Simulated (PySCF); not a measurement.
# What mPW1PW91 and PBE0 cost for C8H12P

C8H12P (SMILES C#CC[PH2+]C1=CCCC1) has 21 atoms, and is taken here with a charge of +1 and with spin multiplicity 1. An NMR calculation at the PBE0/pcSseg-1 level (220 basis functions) needed 40 s in PySCF, on 1 thread of an Arm Neoverse V2.

Neighbour distances: C–P 1.76 to 1.83 Å, C–C 1.21 to 1.54 Å, P–H 1.41 Å, C–H 1.08 to 1.11 Å. NMR calculations, computed with PySCF 2.14.0 (with in-house routines). Settings: pcSseg-1 (220 functions); density fitting. Hardware for each run: 1 thread of an Arm Neoverse V2.

| Method | Mean C shielding (ppm) | Mean H shielding (ppm) | HOMO–LUMO gap (eV) | Wall time | Notes |
| --- | --- | --- | --- | --- | --- |
| PBE0 | 113.1 | 27.42 | 6.37 | 40 s | continuum solvent, cyclohexane |
| mPW1PW91 | 112.1 | 27.48 | 6.30 | 39 s |  |

No ratio is drawn from the two times, since the runs differ in settings.

Times are wall-clock times, each measured once on a host shared with other jobs, which makes it rough. The results hold for the settings shown, and need not be converged.
